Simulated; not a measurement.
# How long does r²SCAN take for NbP4?

The system is a crystal of composition NbP4. A relaxation of cell and atoms at the r²SCAN level (10 atoms, 4×4×4 k mesh) took 70 s, on 2 threads of an Arm Neoverse V2. Every run below took under five minutes.

Starting cell: 10 atoms, space group C2/c, edges of 6.255, 6.255 and 5.927 Å, angles of 98.8°, 98.8° and 129°, 16.85 Å³ per atom. Relaxation of cell and atoms, computed with an electronic-structure code. Settings: plane waves to 500 eV with PAW; a 4×4×4 k mesh; no spin polarisation. r²SCAN took 70 s on 2 threads of an Arm Neoverse V2. Result: relaxed volume 17.43 Å³/atom, no gap.

Starting cell: 10 atoms, space group C2/c, edges of 6.225, 6.225 and 5.843 Å, angles of 98.7°, 98.7° and 129.1°, 16.47 Å³ per atom. Relaxation of cell and atoms, run with an electronic-structure code. Settings: plane waves to 420 eV with PAW; a 4×4×4 k mesh; no spin polarisation. PBEsol took 30 s on 2 threads of an Intel Xeon Platinum 8259CL (Cascade Lake). Result: relaxed volume 16.97 Å³/atom, no gap.

The r²SCAN run was launched with `dft run input.yaml --threads 2 --pin off --max-ram 5120MiB --backend cpu --events-out ev --progress --plain --runs-dir out`.

Each time is the wall time of a single run on a host shared with other jobs, which makes it rough. The program was a development build of December 2026, and later builds may differ in speed. The results hold for the settings shown, and need not be converged.
